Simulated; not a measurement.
# Timings for C2H8SSi2: PBE, CCSD(T) and more

C2H8SSi2 has 13 atoms, and is taken here as neutral and with spin multiplicity 1. A run at the CCSD(T)/def2-TZVPP level (300 basis functions) finished in 3.4 min, on 4 threads of an Arm Neoverse V2. Every run below took under five minutes.

Neighbour distances include: Si–S 2.14 Å, Si–Si 2.59 Å, Si–C 1.88 to 1.90 Å, S–H 1.34 Å. Single points, run with an electronic-structure code. Each run used 4 threads of an Arm Neoverse V2.

| Method | Basis | Energy (hartree) | Correlation energy (hartree) | HOMO–LUMO gap (eV) | Dipole (D) | Wall time | Notes |
| --- | --- | --- | --- | --- | --- | --- | --- |
| PBE-D4 | def2-TZVPP (300 functions) | −1057.73054 | – | 5.16 | 0.78 | 3.0 s | also forces |
| r²SCAN-D4 | def2-TZVPP (300 functions) | −1058.18274 | – | 5.75 | 0.83 | 6.0 s | also forces |
| B3LYP-D4 | def2-TZVPP (300 functions) | −1058.39069 | – | 6.77 | 0.83 | 6.0 s | also forces |
| PBE0-D4 | def2-TZVPP (300 functions) | −1057.83829 | – | 7.19 | – | 3.8 s |  |
| ωB97X-V | def2-TZVPP (300 functions) | −1058.13682 | – | 11.47 | – | 9.5 s |  |
| B2PLYP | def2-TZVPP (300 functions) | −1057.85715 | – | – | – | 6.5 s | 17 frozen orbitals |
| MP2 | def2-QZVPP (564 functions) | −1056.74929 | −0.82292 | – | – | 30 s | 17 frozen orbitals |
| CCSD(T) | def2-TZVPP (300 functions) | −1056.76205 | −0.86842 | – | – | 3.4 min | 17 frozen orbitals |

On like hardware and at like settings, r²SCAN-D4/def2-TZVPP took about 2.0 times as long as PBE-D4/def2-TZVPP, and B3LYP-D4/def2-TZVPP about 2.0 times. No ratio to PBE-D4/def2-TZVPP is drawn for the other higher levels, since the runs differ in settings.

The CCSD(T)/def2-TZVPP run was launched with `dft run in.yaml --threads 4 --pin off --events-out ev --progress --plain --max-ram 10444MiB`.

Each time is the wall time of a single run on a shared host, where other jobs can slow it. The program was a development build of December 2026, and later builds may differ in speed. Unless noted, its times include a search for a lower state from other starts. Results belong to these settings; their convergence is not shown here.
